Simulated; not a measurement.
# The cost of calculations on C2H6Co

C2H6Co has 9 atoms, and is taken here with a charge of +1 and with spin multiplicity 3, which need not be its ground state. A run at the PBE0-D4/def2-TZVP level (143 basis functions) needed 9.5 s, on 4 threads of an Arm Neoverse V2. Every run below took under a minute.

Neighbour distances: Co–C 1.98 Å, C–H 1.10 Å. Single points, computed with an electronic-structure code. Settings: def2-TZVP (143 functions); unrestricted; no search from other starts. Each run used 4 threads of an Arm Neoverse V2.

| Method | Energy (hartree) | Wall time | Notes |
| --- | --- | --- | --- |
| PBE-D4 | −1461.93065 | 4.9 s | started from an earlier run |
| r²SCAN-D4 | −1462.21415 | 13 s | started from an earlier run |
| PBE0-D4 | −1461.94273 | 9.5 s |  |

No ratio to PBE-D4 is drawn for r²SCAN-D4 or PBE0-D4, because of different settings or a start from an earlier run. ⟨S²⟩ of the unrestricted determinant reaches 2.74, against 2.00 for a pure spin state.

The PBE0-D4 run was launched with `dft run in.yaml --threads 4 --pin off --events-out ev --progress --plain --max-ram 3916MiB`.

Each time is the wall time of a single run on a shared host, where other jobs can slow it. The times of the program are those of a development build of December 2026. The results hold for the settings shown, and need not be converged.
